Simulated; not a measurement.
# What PBE and HSE06 cost for RbBH4

The system is a crystal of composition RbBH4. A run at the HSE06 level (6 atoms, 4×4×4 k mesh) took 30 s, on 4 threads of an Intel Xeon at 2.5 GHz (Skylake/Cascade Lake).

Cell: 6 atoms, space group F-43m, edges of 4.902 Å, angles of 60°, 13.88 Å³ per atom. Single points with forces and stress, run with an electronic-structure code. Settings: no spin polarisation.

| Method | Basis | k mesh | Gap (eV) | Pressure (GPa) | Largest force (eV/Å) | Wall time | Hardware | Notes |
| --- | --- | --- | --- | --- | --- | --- | --- | --- |
| PBE | PAW, 420 eV | 6×6×6 | 6.09 | 0.9 | 0.102 | 1.1 s | 4 threads, Arm Neoverse V1 | also bands on a path |
| PBEsol | PAW, 420 eV | 4×4×4 | 5.92 | 0.2 | 0.216 | 3.2 s | 4 threads, Intel Xeon at 2.5 GHz (Skylake/Cascade Lake) | also fields on a grid |
| r²SCAN | PAW, 500 eV | 6×6×6 | 6.49 | 0.0 | 0.004 | 3.0 s | 4 threads, Arm Neoverse V1 | also bands on a path |
| HSE06 | PAW, 420 eV | 4×4×4 | 7.34 | 0.4 | 0.011 | 30 s | 4 threads, Intel Xeon at 2.5 GHz (Skylake/Cascade Lake) | also fields on a grid |
| PBE0 | PAW, 420 eV | 4×4×4 | 8.10 | 0.3 | 0.016 | 13 s | 4 threads, Arm Neoverse V2 | also bands on a path |

No ratio to PBE is drawn for r²SCAN, HSE06 or PBE0, since the runs differ in hardware or settings. The gap is 1.42 eV wider with HSE06 than with PBEsol.

Starting cell: 6 atoms, space group F-43m, edges of 4.974 Å, angles of 60°, 14.50 Å³ per atom. Relaxations of cell and atoms, run with an electronic-structure code. Settings: a 6×6×6 k mesh; no spin polarisation. Each one ran with 4 threads of an Arm Neoverse V2.

| Method | Basis | Relaxed volume (Å³/atom) | Gap (eV) | Wall time | Notes |
| --- | --- | --- | --- | --- | --- |
| LDA | PAW, 420 eV | 12.36 | 5.46 | 3.5 s | also fields on a grid |
| r²SCAN | PAW, 500 eV | 13.88 | 6.49 | 4.6 s |  |

No ratio is drawn from the two times, since the runs differ in settings.

The HSE06 run was launched with `dft run input.yaml --threads 4 --pin off --max-ram 4608MiB --backend cpu --events-out ev --progress --plain --runs-dir out`.

Times are wall-clock times, each measured once on a shared host, where other jobs can slow it. The times of the program are those of a development build of December 2026. Gaps are read on the k mesh, which can miss the band edges. Results belong to these settings; their convergence is not shown here.
